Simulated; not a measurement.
# Timings for Si8H8: PBE, PBE0 and more

Si8H8 has 16 atoms, and is taken here as neutral and with spin multiplicity 3, which need not be its ground state. A run at the PBE0-D4/def2-SVP level (184 basis functions) needed 41 s, on 4 threads of an Arm Neoverse V1. Every run below took under five minutes.

Neighbour distances: Si–Si 2.40 Å, Si–H 1.51 Å. Single points, computed with an electronic-structure code. Settings: def2-SVP (184 functions); unrestricted; no search from other starts. Each one ran with 4 threads of an Arm Neoverse V1.

| Method | Energy (hartree) | Wall time | Notes |
| --- | --- | --- | --- |
| PBE-D4 | −2318.77603 | 26 s | started from an earlier run |
| r²SCAN-D4 | −2319.73038 | 68 s | started from an earlier run |
| PBE0-D4 | −2318.98929 | 41 s |  |

No ratio to PBE-D4 is drawn for r²SCAN-D4 or PBE0-D4, because of different settings or a start from an earlier run.

The PBE0-D4 run was launched with `dft run in.yaml --threads 4 --pin off --events-out ev --progress --plain --max-ram 4787MiB`.

Times are wall-clock times, each measured once on a host shared with other jobs, which makes it rough. The program was a development build of December 2026, and later builds may differ in speed. The results hold for the settings shown, and need not be converged.
